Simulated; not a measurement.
# What PBE and CCSD(T) cost for In2Br6

In2Br6 has 8 atoms, and is taken here as neutral and with spin multiplicity 1. A run at the CCSD(T)/def2-TZVPP level finished in 3.9 min, on 8 threads of an Intel Xeon Platinum 8259CL (Cascade Lake).

Neighbour distances: In–Br 2.46 to 2.67 Å. Single points, computed with an electronic-structure code. Settings: def2-TZVPP; core potential. Each one ran with 8 threads of an Intel Xeon Platinum 8259CL (Cascade Lake).

| Method | Energy (hartree) | Wall time | Notes |
| --- | --- | --- | --- |
| LDA | −15803.62258 | 7.0 s | also forces |
| PBE-D4 | −15823.28335 | 8.2 s | also forces |
| B97M-V | −15822.81834 | 30 s | also forces |
| r²SCAN-D4 | −15825.65369 | 17 s | also forces |
| B3LYP-D4 | −15825.90411 | 26 s | also forces |
| PBE0-D4 | −15823.82113 | 28 s | also forces |
| ωB97M-V | −15824.63532 | 64 s | also forces |
| B2PLYP | −15822.65096 | 39 s |  |
| MP2 | −15814.83084 | 26 s |  |
| CCSD(T) | −15814.95259 | 3.9 min |  |

At the same numerical settings on the same kind of machine, r²SCAN-D4 took about 2.0 times as long as PBE-D4, and ωB97M-V about 7.7 times. No ratio to PBE-D4 is drawn for B2PLYP, MP2 or CCSD(T), since the runs differ in settings.

The CCSD(T) run was launched with `dft run input.yaml --threads 8 --pin off --max-ram 18432MiB --backend cpu --events-out ev --progress --plain --runs-dir out`.

Each time is the wall time of a single run on a shared host, where other jobs can slow it. The program was a development build of December 2026, and later builds may differ in speed. Unless noted, its times include a search for a lower state from other starts. Results belong to these settings; their convergence is not shown here.
